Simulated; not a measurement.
How long does CCSD(T) take for C2H7B2FO?

C2H7B2FO has 13 atoms, and is taken here as neutral and with spin multiplicity 1. A run at the CCSD(T)/def2-TZVPP level (284 basis functions) finished in 6.1 min, on 4 threads of an Arm Neoverse V1.

Neighbour distances include: C–F 1.34 Å, C–O 1.44 to 1.45 Å, B–O 1.58 Å, B–C 1.48 to 1.65 Å. Single points, computed with an electronic-structure code. Each one ran with 4 threads of an Arm Neoverse V1.

Method     Basis                       Energy (hartree)  Correlation energy (hartree)  HOMO–LUMO gap (eV)  Dipole (D)  Wall time  Notes
LDA        def2-TZVPP (284 functions)  −302.75609        –                             4.93                –           1.6 s
revPBE-D4  def2-TZVPP (284 functions)  −305.17624        –                             5.02                –           2.6 s
B97M-V     def2-TZVPP (284 functions)  −305.20844        –                             5.53                –           12 s
r²SCAN-D4  def2-TZVPP (284 functions)  −305.08521        –                             5.52                3.35        6.0 s      also forces
BHLYP-D4   def2-TZVPP (284 functions)  −305.10262        –                             9.29                –           3.8 s
HSE06-D4   def2-TZVPP (284 functions)  −304.88929        –                             6.41                –           4.0 s
PBE0-D4    def2-TZVPP (284 functions)  −304.90588        –                             7.19                –           3.7 s
B2PLYP     def2-TZVPP (284 functions)  −305.01225        –                             –                   –           8.0 s      6 frozen orbitals
MP2        def2-QZVPP (552 functions)  −304.65899        −1.12162                      –                   –           36 s       6 frozen orbitals
RPA@PBE    def2-TZVPP (284 functions)  −305.15722        −1.70294                      –                   –           8.0 s      6 frozen orbitals
CCSD(T)    def2-TZVPP (284 functions)  −304.65183        −1.12833                      –                   –           6.1 min    6 frozen orbitals

At the same numerical settings on the same kind of machine, B2PLYP/def2-TZVPP took about 5.0 times as long as LDA/def2-TZVPP, RPA@PBE/def2-TZVPP about 5.0 times and CCSD(T)/def2-TZVPP about 230 times. No ratio to LDA/def2-TZVPP is drawn for r²SCAN-D4/def2-TZVPP or MP2/def2-QZVPP, since the runs differ in settings.

Times are wall-clock times, each measured once on a shared host, where other jobs can slow it. The program was a development build of December 2026, and later builds may differ in speed. Unless noted, its times include a search for a lower state from other starts. The results hold for the settings shown, and need not be converged.
